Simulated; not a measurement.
CH3BCl at 6 levels of theory: results, times and hardware

CH3BCl (SMILES B[CH+]Cl) has 6 atoms, and is taken here with a charge of +1 and with spin multiplicity 1. A run at the CCSD(T)/def2-TZVPP level (146 basis functions) took 11 s, on 2 threads of an Arm Neoverse V1. Every run below took under a minute.

Neighbour distances: C–Cl 1.62 Å, B–C 1.53 Å, C–H 1.10 Å, B–H 1.20 Å. Single points, computed with an electronic-structure code. Settings: def2-TZVPP (146 functions). Each one ran with 2 threads of an Arm Neoverse V1.

Method     Energy (hartree)  Correlation energy (hartree)  HOMO–LUMO gap (eV)  Wall time  Notes
PBE-D4     −524.32631        –                             –                   1.2 s
r²SCAN-D4  −524.53464        –                             –                   2.6 s
B3LYP-D4   −524.63725        –                             –                   1.7 s
PBE0-D4    −524.37026        –                             5.48                1.6 s
ωB97M-V    −524.54777        –                             –                   4.8 s
CCSD(T)    −523.95819        −0.48046                      –                   11 s       7 frozen orbitals

At the same numerical settings on the same kind of machine, r²SCAN-D4 took about 2.1 times as long as PBE-D4, ωB97M-V about 4.0 times and CCSD(T) about 9.2 times.

The CCSD(T) run was launched with:
    dft run in.yaml --threads 2 --pin off --events-out ev --progress --plain --max-ram 4352MiB

Times are wall-clock times, each measured once on a shared host, where other jobs can slow it. The times of the program are those of a development build of December 2026. Unless noted, its times include a search for a lower state from other starts. Results belong to these settings; their convergence is not shown here.
